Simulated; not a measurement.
What PBE and CCSD(T) cost for CHNaS

CHNaS has 4 atoms, and is taken here as neutral and with spin multiplicity 1. A run at the CCSD(T)/def2-TZVPP level (119 basis functions) needed 8.5 s, on 2 threads of an Arm Neoverse V2.

Neighbour distances: C–S 1.52 Å, Na–C 2.58 Å, Na–H 1.92 Å. Single points, run with an electronic-structure code. Settings: def2-TZVPP (119 functions). Each one ran with 2 threads of an Arm Neoverse V2.

Method     Energy (hartree)  Correlation energy (hartree)  HOMO–LUMO gap (eV)  Wall time  Notes
PBE-D4     −598.76870        –                             –                   2.4 s
r²SCAN-D4  −599.01784        –                             –                   4.2 s
B3LYP-D4   −599.14078        –                             –                   2.5 s
PBE0-D4    −598.80510        –                             1.27                1.7 s
ωB97M-V    −599.05183        –                             –                   5.0 s
CCSD(T)    −598.29621        −0.54888                      –                   8.5 s      7 frozen orbitals

On like hardware and at like settings, r²SCAN-D4 took about 1.7 times as long as PBE-D4, ωB97M-V about 2.1 times and CCSD(T) about 3.5 times.

The CCSD(T) run was launched with:
    dft run in.yaml --threads 2 --pin off --events-out ev --progress --plain --max-ram 4352MiB

Times are wall-clock times, each measured once on a shared host, where other jobs can slow it. The program was a development build of December 2026, and later builds may differ in speed. Unless noted, its times include a search for a lower state from other starts. The results hold for the settings shown, and need not be converged.
